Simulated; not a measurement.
# The cost of calculations on CH7BSi

CH7BSi has 10 atoms, and is taken here with a charge of +1 and with spin multiplicity 2. A run at the B3LYP/def2-TZVP level (141 basis functions) finished in 6.0 s, on 1 thread of an Arm Neoverse V1. Every run below took under ten seconds.

Neighbour distances include: B–Si 2.26 Å, B–C 1.50 Å, Si–H 1.48 to 1.49 Å, C–H 1.10 to 1.11 Å. Single points, run with an electronic-structure code. Settings: def2-TZVP (141 functions); unrestricted. Each run used 1 thread of an Arm Neoverse V1.

| Method | Energy (hartree) | Wall time |
| --- | --- | --- |
| PBE | −356.05811 | 5.1 s |
| B3LYP | −356.35453 | 6.0 s |

No ratio is drawn from the two times, because of searches for a lower state.

The B3LYP run was launched with `dft run input.yaml --threads 1 --pin off --max-ram 3480MiB --events-out events.jsonl --progress --plain --runs-dir runs`.

Each time is the wall time of a single run on a shared host, where other jobs can slow it. The times of the program are those of a development build of December 2026. Unless noted, its times include a search for a lower state from other starts. The results hold for the settings shown, and need not be converged.
